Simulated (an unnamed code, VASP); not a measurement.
# The cost of calculations on Al2SbP3

The system is a crystal of composition Al2SbP3. A relaxation of cell and atoms at the r²SCAN+rVV10 level (6 atoms, 6×6×6 k mesh) needed 65 s in the unnamed code, on 2 threads of an Arm Neoverse V1.

Starting cell: 6 atoms, space group R-3m, edges of 5.753 Å, angles of 52.3°, 18.38 Å³ per atom. Relaxation of cell and atoms, computed with the unnamed code. Further output: fields on a grid. Settings: plane waves to 500 eV with PAW; a 6×6×6 k mesh; no spin polarisation. r²SCAN+rVV10 took 65 s on 2 threads of an Arm Neoverse V1. Result: relaxed volume 18.78 Å³/atom, no gap.

The cell is the same as at the start above. Single point with forces, stress and fields on a grid, computed with VASP 6.6.1. Settings: plane waves to 520 eV with PAW (Al, P, Sb); a 4×4×4 k mesh; no spin polarisation; PBEsol. Result: no gap, pressure 0.1 GPa.

The r²SCAN+rVV10 run was launched with `dft run input.yaml --threads 2 --pin off --max-ram 2211MiB --backend cpu --events-out ev --progress --plain --runs-dir out`.

Times are wall-clock times, each measured once on a host shared with other jobs, which makes it rough. The times of the unnamed code are those of a development build of December 2026. The results hold for the settings shown, and need not be converged.
